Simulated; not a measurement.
How long does HSE06 take for MoSi31?

The system is a supercell of composition MoSi31 with a charge of +2 per cell. A run at the HSE06 level (32 atoms, 1×1×1 shifted k mesh) needed 13 s, on 8 threads of an Intel Xeon 6975P-C (Granite Rapids), building on an earlier run. Every run below took under a minute.

Cell: 32 atoms, edges of 9.474 Å, angles of 109.5°, 20.46 Å³ per atom. Single points with forces, run with an electronic-structure code. Settings: a 1×1×1 shifted k mesh; no spin polarisation. Each run used 8 threads of an Intel Xeon 6975P-C (Granite Rapids).

Method  Basis                         Gap (eV)  Largest force (eV/Å)  Wall time  Notes
LDA     PAW (an earlier set), 420 eV  0.29      0.239                 1.6 s
PBE     PAW (an earlier set), 550 eV  0.32      0.006                 3.0 s
r²SCAN  PAW (an earlier set), 500 eV  0.40      0.147                 3.7 s
HSE06   PAW (an earlier set), 420 eV  –         0.246                 13 s       started from an earlier run; also populations and analysis of states

No ratio to PBE is drawn for r²SCAN or HSE06, since the runs differ in settings. At one k point in this cell, the results of HSE06 may be off.

The HSE06 run was launched with:
    dft run input.yaml --threads 8 --pin off --max-ram 19783MiB --backend cpu --events-out ev --progress --plain --runs-dir out

Times are wall-clock times, each measured once on a host shared with other jobs, which makes it rough. The times of the program are those of a development build of December 2026. Gaps lie between the cell's highest filled and lowest empty level on the k mesh. The 1×1×1 mesh is coarse, and a denser one would cost more. The results hold for the settings shown, and need not be converged.
